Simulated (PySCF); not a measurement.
# Timings for C8H9B: HSE06 and PBE0

C8H9B (SMILES BCC1c2ccccc21) has 18 atoms, and is taken here as neutral and with spin multiplicity 1. An NMR calculation at the PBE0/pcSseg-1 level (198 basis functions) took 31 s in PySCF, on 1 thread of an Arm Neoverse V1. Every run below took under a minute.

Neighbour distances: C–C 1.36 to 1.52 Å, B–C 1.57 Å, C–H 1.08 to 1.10 Å, B–H 1.17 Å. NMR calculations with field gradients, computed with PySCF 2.14.0 (with in-house routines). Settings: density fitting. Each one ran with 1 thread of an Arm Neoverse V1.

| Method | Basis | Mean C shielding (ppm) | Mean H shielding (ppm) | HOMO–LUMO gap (eV) | Wall time | Notes |
| --- | --- | --- | --- | --- | --- | --- |
| HSE06 | 6-31G* (144 functions) | 96.3 | 26.28 | 4.70 | 45 s | also a triplet excitation |
| PBE0 | pcSseg-1 (198 functions) | 77.9 | 25.57 | 5.39 | 31 s |  |

No cost ratio is given, since the runs differ in settings.

Times are wall-clock times, each measured once on a shared host, where other jobs can slow it. The results hold for the settings shown, and need not be converged.
